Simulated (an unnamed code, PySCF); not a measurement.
# C2HO at 12 levels of theory: results, times and hardware

C2HO (SMILES [C]#CO) has 4 atoms, and is taken here as neutral and with spin multiplicity 2. A run at the CCSD(T)/ma-def2-TZVP level (111 basis functions) needed 4.3 min in PySCF, on 1 thread of an Arm Neoverse V1.

Neighbour distances: C–O 1.28 Å, C–C 1.29 Å, O–H 0.97 Å. Single points, run with PySCF 2.14.0 (with in-house routines). Settings: unrestricted. Hardware for each run: 1 thread of an Arm Neoverse V1.

| Method | Basis | Energy (hartree) | Correlation energy (hartree) | Dipole (D) | Wall time | Notes |
| --- | --- | --- | --- | --- | --- | --- |
| LDA | def2-TZVP (99 functions) | −150.65162 | – | 4.45 | 2.6 s | density fitting |
| PBE-D3(BJ) | def2-TZVP (99 functions) | −151.72628 | – | 4.41 | 3.0 s | density fitting |
| r²SCAN-D3(BJ) | def2-TZVP (99 functions) | −151.81616 | – | 4.45 | 7.4 s | density fitting |
| HF | def2-TZVP (99 functions) | −151.06307 | – | 4.24 | 0.70 s | density fitting |
| B3LYP-D3(BJ) | def2-TZVP (99 functions) | −151.90336 | – | 4.44 | 2.0 s | density fitting |
| HSE06 | def2-TZVP (99 functions) | −151.73558 | – | 4.43 | 5.2 s | density fitting |
| PBE0-D3(BJ) | def2-TZVP (99 functions) | −151.72255 | – | 4.44 | 2.3 s | density fitting |
| MP2 | ma-def2-TZVP (111 functions) | −151.55218 | −0.48863 | – | 4.0 s | 3 frozen orbitals |
| CCSD(T) | ma-def2-TZVP (111 functions) | −151.59556 | −0.53200 | – | 4.3 min | 3 frozen orbitals |

With matching settings and hardware, CCSD(T)/ma-def2-TZVP took about 65 times as long as MP2/ma-def2-TZVP. MP2/ma-def2-TZVP gives 92 % of the correlation energy of CCSD(T)/ma-def2-TZVP.

Another geometry was used too. Neighbour distances: C–O 1.28 Å, C–C 1.28 Å, O–H 0.97 Å. Single points, run with the unnamed code. Settings: def2-TZVPP (107 functions); unrestricted. Each run used 2 threads of an Arm Neoverse V2.

| Method | Energy (hartree) | Correlation energy (hartree) | Notes |
| --- | --- | --- | --- |
| PBE-D4 | −151.72668 | – |  |
| r²SCAN-D4 | −151.81707 | – |  |
| B3LYP-D4 | −151.90471 | – |  |
| CCSD(T) | −151.59881 | −0.53283 | 3 frozen orbitals |

No ratio to PBE-D4 is drawn for r²SCAN-D4, B3LYP-D4 or CCSD(T), because of different settings or searches for a lower state.

The CCSD(T)/def2-TZVPP run was launched with `dft run in.yaml --threads 2 --pin off --events-out ev --progress --plain --max-ram 4352MiB`.

Each time is the wall time of a single run on a shared host, where other jobs can slow it. The results hold for the settings shown, and need not be converged.
